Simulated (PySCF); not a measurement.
How long does ωB97X take for C3H8N?

C3H8N (SMILES CC[N-]C) has 12 atoms, and is taken here with a charge of −1 and with spin multiplicity 1. A run at the ωB97X-D3(BJ)/ma-def2-TZVP level (188 basis functions) took 7.7 s in PySCF, on 1 thread of an Intel Xeon Platinum 8488C (Sapphire Rapids).

Neighbour distances: C–N 1.40 to 1.41 Å, C–C 1.55 Å, C–H 1.10 to 1.14 Å. Single points, run with PySCF 2.14.0 (with in-house routines). Settings: density fitting. Each one ran with 1 thread of an Intel Xeon Platinum 8488C (Sapphire Rapids).

Method        Basis                         Energy (hartree)  HOMO–LUMO gap (eV)  Wall time
BP86-D3(BJ)   6-311+G** (136 functions)     −173.90164        1.57                8.1 s
ωB97X-D3(BJ)  ma-def2-TZVP (188 functions)  −173.98633        5.58                7.7 s

No ratio is drawn from the two times, since the runs differ in settings. The highest filled level lies above zero in at least one run, where the extra charge is then held only by the finite basis.

Each time is the wall time of a single run on a shared host, where other jobs can slow it. The results hold for the settings shown, and need not be converged.
